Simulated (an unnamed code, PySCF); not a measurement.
# How long does CCSD(T) take for C3H7FSi?

C3H7FSi (SMILES FC[SiH]1CC1) has 12 atoms, and is taken here as neutral and with spin multiplicity 1. A run at the CCSD(T)/def2-TZVPP level (264 basis functions) finished in 2.6 min in the unnamed code, on 4 threads of an Arm Neoverse V1.

Neighbour distances include: Si–C 1.84 to 1.88 Å, C–F 1.39 Å, C–C 1.55 Å, Si–H 1.48 Å. Single points, run with the unnamed code. Hardware for each run: 4 threads of an Arm Neoverse V1.

| Method | Basis | Energy (hartree) | Correlation energy (hartree) | HOMO–LUMO gap (eV) | Dipole (D) | Wall time | Notes |
| --- | --- | --- | --- | --- | --- | --- | --- |
| PBE-D4 | def2-TZVPP (264 functions) | −507.51664 | – | 5.22 | 1.56 | 2.6 s | also forces |
| r²SCAN-D4 | def2-TZVPP (264 functions) | −507.77827 | – | 5.74 | 1.61 | 4.8 s | also forces |
| B3LYP-D4 | def2-TZVPP (264 functions) | −507.95791 | – | 6.79 | 1.60 | 4.6 s | also forces |
| PBE0-D4 | def2-TZVPP (264 functions) | −507.56202 | – | 7.23 | – | 2.9 s |  |
| ωB97X-V | def2-TZVPP (264 functions) | −507.80560 | – | 11.55 | – | 8.0 s |  |
| B2PLYP | def2-TZVPP (264 functions) | −507.62833 | – | – | – | 5.5 s | 9 frozen orbitals |
| MP2 | def2-QZVPP (508 functions) | −507.06035 | −0.94770 | – | – | 23 s | 9 frozen orbitals |
| CCSD(T) | def2-TZVPP (264 functions) | −507.05552 | −0.96168 | – | – | 2.6 min | 9 frozen orbitals |

With matching settings and hardware, r²SCAN-D4/def2-TZVPP took about 1.9 times as long as PBE-D4/def2-TZVPP, and B3LYP-D4/def2-TZVPP about 1.8 times. No ratio to PBE-D4/def2-TZVPP is drawn for the other higher levels, since the runs differ in settings.

Another geometry was used too. Neighbour distances include: Si–C 1.85 to 1.90 Å, C–F 1.38 Å, C–C 1.55 Å, Si–H 1.49 Å. NMR calculations, run with PySCF 2.14.0 (with in-house routines). Settings: pcSseg-2 (285 functions); density fitting. Hardware for each run: 1 thread of an Arm Neoverse V1.

| Method | Mean C shielding (ppm) | Mean H shielding (ppm) | HOMO–LUMO gap (eV) |
| --- | --- | --- | --- |
| PBE | 159.5 | 28.93 | 5.33 |
| B3LYP | 160.7 | 29.23 | 6.78 |

The CCSD(T)/def2-TZVPP run was launched with `dft run in.yaml --threads 4 --pin off --events-out ev --progress --plain --max-ram 10444MiB`.

Times are wall-clock times, each measured once on a host shared with other jobs, which makes it rough. The times of the unnamed code are those of a development build of December 2026. Unless noted, its times include a search for a lower state from other starts. The results hold for the settings shown, and need not be converged.
